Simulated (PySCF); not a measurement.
# Timings for C6H10OSi: PW91 and PBE0

C6H10OSi (SMILES CC#CC1CO[SiH2]C1) has 18 atoms, and is taken here as neutral and with spin multiplicity 1. An NMR calculation at the PBE0/pcSseg-1 level (193 basis functions) needed 28 s in PySCF, on 1 thread of an Arm Neoverse V1. Every run below took under a minute.

Neighbour distances include: Si–O 1.64 Å, Si–C 1.91 Å, C–O 1.41 Å, C–C 1.20 to 1.54 Å. NMR calculations with field gradients, run with PySCF 2.14.0 (with in-house routines). Settings: pcSseg-1 (193 functions); density fitting. Each run used 1 thread of an Arm Neoverse V1.

| Method | Mean C shielding (ppm) | Mean H shielding (ppm) | HOMO–LUMO gap (eV) | Wall time |
| --- | --- | --- | --- | --- |
| PW91 | 129.5 | 28.59 | 5.69 | 45 s |
| PBE0 | 135.7 | 28.77 | 7.80 | 28 s |

No ratio is drawn from the two times, since the runs differ in settings.

Each time is the wall time of a single run on a host shared with other jobs, which makes it rough. Results belong to these settings; their convergence is not shown here.
